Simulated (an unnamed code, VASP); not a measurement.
# What PBE and r²SCAN cost for P2O5

The system is a periodic cell of composition P2O5. A relaxation of the atoms at the r²SCAN level (28 atoms, 3×5×4 k mesh) finished in 5.1 min in the unnamed code, on 4 threads of an Arm Neoverse N1.

Starting cell: 28 atoms, space group Pnma, edges of 9.230, 4.940 and 7.180 Å, angles of 90°, 11.69 Å³ per atom. Relaxations of the atoms, run with the unnamed code. Further output: populations and field gradients. Settings: a 3×5×4 k mesh; no spin polarisation. Each one ran with 4 threads of an Arm Neoverse N1.
- PBE (plane waves to 420 eV with PAW): 3.3 min; gap 5.07 eV
- r²SCAN (plane waves to 500 eV with PAW): 5.1 min; gap 6.09 eV

No ratio is drawn from the two times, since the runs differ in settings.

Another cell: 28 atoms, space group Pnma, edges of 9.192, 4.890 and 7.207 Å, angles of 90°, 11.57 Å³ per atom. Single point with forces, stress and field gradients, computed with VASP 6.6.1. Settings: plane waves to 580 eV with PAW (O, P); a 3×4×3 k mesh; no spin polarisation. Result: gap 6.26 eV, pressure 0.1 GPa, largest force 0.021 eV/Å.

The r²SCAN (unnamed code) run was launched with `dft run input.yaml --threads 4 --pin off --max-ram 8192MiB --backend cpu --events-out ev --progress --plain --runs-dir out`.

Times are wall-clock times, each measured once on a shared host, where other jobs can slow it. The unnamed code was a development build of December 2026, and later builds may differ in speed. Gaps are read on the k mesh, which can miss the band edges. The results hold for the settings shown, and need not be converged.
